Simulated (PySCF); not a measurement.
# The cost of calculations on C4H8FO2

C4H8FO2 (SMILES CCCOC([O-])F) has 15 atoms, and is taken here with a charge of −1 and with spin multiplicity 1. A run at the B97-2/ma-def2-TZVP level (293 basis functions) took 21 s in PySCF, on 1 thread of an Intel Xeon Platinum 8488C (Sapphire Rapids). Every run below took under a minute.

Neighbour distances: C–F 1.56 Å, C–O 1.24 to 1.44 Å, C–C 1.52 to 1.53 Å, C–H 1.10 to 1.12 Å. Single points, computed with PySCF 2.14.0 (with in-house routines). Settings: ma-def2-TZVP (293 functions); density fitting. Each one ran with 1 thread of an Intel Xeon Platinum 8488C (Sapphire Rapids).

| Method | Energy (hartree) | HOMO–LUMO gap (eV) | Wall time |
| --- | --- | --- | --- |
| LDA | −404.59825 | 3.07 | 37 s |
| B97-2 | −407.59855 | 4.39 | 21 s |
| ωB97X-D3(BJ) | −407.86166 | 8.05 | 24 s |

With matching settings and hardware, ωB97X-D3(BJ) took about 0.65 times as long as LDA. A ratio under one can come from fewer iterations or a quieter host.

Each time is the wall time of a single run on a shared host, where other jobs can slow it. Results belong to these settings; their convergence is not shown here.
